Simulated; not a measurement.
# TaH2Cl4F at 2 levels of theory: results, times and hardware

TaH2Cl4F has 8 atoms, and is taken here as neutral and with spin multiplicity 1. A geometry optimisation at the PBE0/def2-SVP level (128 basis functions) needed 33 s, on 4 threads of an Arm Neoverse V1.

Neighbour distances at the start: Ta–Cl 2.29 to 2.42 Å, Ta–F 1.84 Å, H–H 0.72 Å. No bond of normal length joins TaCl4F and H2, which come within 2.58 Å. Geometry optimisation, computed with an electronic-structure code. Settings: def2-SVP (128 functions); core potential. PBE0 took 33 s on 4 threads of an Arm Neoverse V1. Result: energy −1997.77177 hartree, dipole 0.68 D.

Neighbour distances at the start: Ta–Cl 2.28 to 2.34 Å, Ta–F 1.91 Å, H–H 0.72 Å. No bond of normal length joins TaCl4F and H2, which come within 2.13 Å. Geometry optimisation, run with an electronic-structure code. Settings: def2-SVP (128 functions); core potential. PBE-D4 took 19 s on 4 threads of an Arm Neoverse V1. Result: energy −1997.68909 hartree, dipole 0.49 D.

The PBE0 run was launched with `dft run input.yaml --threads 4 --pin off --max-ram 5120MiB --backend cpu --events-out ev --progress --plain --runs-dir out`.

Each time is the wall time of a single run on a shared host, where other jobs can slow it. The times of the program are those of a development build of December 2026. Unless noted, its times include a search for a lower state from other starts. Results belong to these settings; their convergence is not shown here.
